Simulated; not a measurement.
# How long does PBE0 take for C8H18GeO2?

C8H18GeO2 has 29 atoms, and is taken here with a charge of +1 and with spin multiplicity 2. A run at the PBE0-D4/def2-SVP level (262 basis functions) needed 36 s, on 4 threads of an Arm Neoverse V2. Every run below took under a minute.

Neighbour distances include: Ge–O 1.89 Å, Ge–C 1.97 Å, C–O 1.23 to 1.34 Å, C–C 1.51 to 1.53 Å. Single points, run with an electronic-structure code. Settings: def2-SVP (262 functions); unrestricted; no search from other starts. Each one ran with 4 threads of an Arm Neoverse V2.
- PBE-D4 (started from an earlier run): 16 s; energy −2541.40021 hartree
- revPBE-D4 (started from an earlier run): 19 s; energy −2542.06160 hartree
- PBE0-D4: 36 s; energy −2541.48758 hartree

No ratio to PBE-D4 is drawn for PBE0-D4, since the runs differ in settings.

The PBE0-D4 run was launched with `dft run in.yaml --threads 4 --pin off --events-out ev --progress --plain --max-ram 6963MiB`.

Each time is the wall time of a single run on a shared host, where other jobs can slow it. The times of the program are those of a development build of December 2026. Results belong to these settings; their convergence is not shown here.
